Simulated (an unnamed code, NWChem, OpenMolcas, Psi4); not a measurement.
# The cost of calculations on AlGeNH4O

AlGeNH4O has 8 atoms, and is taken here with a charge of +1 and with spin multiplicity 2. A run at the CCSD(T)/6-31G* level (86 basis functions) took 80 s in Psi4, on 1 thread of an Intel Xeon 6975P-C (Granite Rapids).

Neighbour distances include: Al–Ge 2.33 Å, Ge–O 1.90 Å, Ge–N 1.82 Å, Al–O 1.70 Å. Single points, run with Psi4 1.11. Settings: 6-31G* (86 functions); unrestricted.

| Method | Energy (hartree) | Correlation energy (hartree) | Wall time | Hardware | Notes |
| --- | --- | --- | --- | --- | --- |
| PBE | −2450.63668 | – | 58 s | 1 thread, Intel Xeon Platinum 8259CL (Cascade Lake) | also forces |
| r²SCAN | −2451.12241 | – | 1.9 min | 1 thread, Intel Xeon Platinum 8259CL (Cascade Lake) | also forces |
| HF | −2448.35538 | – | 8.1 s | 1 thread, Intel Xeon 6975P-C (Granite Rapids) | also forces |
| B3LYP | −2451.29317 | – | 44 s | 1 thread, Intel Xeon Platinum 8375C (Ice Lake) | also forces |
| PBE0 | −2450.70702 | – | 44 s | 1 thread, Intel Xeon Platinum 8375C (Ice Lake) | also forces |
| ωB97M-V | −2451.05154 | – | 6.3 min | 1 thread, Intel Xeon Platinum 8259CL (Cascade Lake) |  |
| B2PLYP | −2450.61349 | – | 39 s | 1 thread, Intel Xeon Platinum 8259CL (Cascade Lake) | 16 frozen orbitals; density fitting for correlation |
| MP2 | −2448.97483 | −0.61946 | 6.0 s | 1 thread, Intel Xeon 6975P-C (Granite Rapids) | 16 frozen orbitals |
| MP3 | −2448.97092 | −0.61555 | 17 s | 1 thread, Intel Xeon Platinum 8259CL (Cascade Lake) | 16 frozen orbitals |
| CCSD | −2448.99742 | −0.64205 | 42 s | 1 thread, Intel Xeon 6975P-C (Granite Rapids) | 16 frozen orbitals |
| CCSD(T) | −2449.01494 | −0.65956 | 80 s | 1 thread, Intel Xeon 6975P-C (Granite Rapids) | 16 frozen orbitals |

With matching settings and hardware, CCSD(T) took about 13 times as long as MP2. No ratio to MP2 is drawn for MP3, since the runs differ in hardware. MP2 gives 94 % of the correlation energy of CCSD(T).

The geometry is the same as above. Single points, computed with OpenMolcas 26.06. Settings: 6-31G* (86 functions). Each one ran with 1 thread of an Intel Xeon Platinum 8259CL (Cascade Lake).

| Method | Energy (hartree) | Notes |
| --- | --- | --- |
| PBE | −2450.63668 | unrestricted |
| r²SCAN | −2451.12266 | unrestricted |
| HF | −2448.35538 | unrestricted |
| B3LYP | −2451.29317 | unrestricted |
| CCSD(T) | −2449.01514 | 16 frozen orbitals; restricted open-shell |

The geometry is the same as above. Single points, run with NWChem 7.3.0. Settings: 6-31G* (86 functions); unrestricted. Hardware for each run: 1 thread of an AMD EPYC 9R45 (Zen 5).

| Method | Energy (hartree) | Correlation energy (hartree) | Notes |
| --- | --- | --- | --- |
| PBE | −2450.63668 | – |  |
| HF | −2448.35538 | – |  |
| PBE0 | −2450.70702 | – |  |
| MP2 | −2448.97483 | −0.61946 | 16 frozen orbitals |

Another geometry was used too. Neighbour distances include: Al–Ge 2.65 Å, Ge–O 1.79 Å, Ge–N 1.76 Å, Al–O 1.72 Å. Single points, computed with the unnamed code. Settings: def2-SVP (98 functions); unrestricted. Hardware for each run: 1 thread of an Arm Neoverse V1.

| Method | Energy (hartree) | Correlation energy (hartree) | Notes |
| --- | --- | --- | --- |
| PBE | −2450.53639 | – |  |
| HF | −2448.26122 | – |  |
| B3LYP | −2451.19611 | – |  |
| MP2 | −2448.88587 | −0.62465 | 16 frozen orbitals |

No ratio to PBE is drawn for B3LYP or MP2, because of searches for a lower state.

The CCSD(T)/6-31G* (Psi4) run was launched with `python job.py`.

Times are wall-clock times, each measured once on a host shared with other jobs, which makes it rough. The unnamed code was a development build of December 2026. The results hold for the settings shown, and need not be converged.
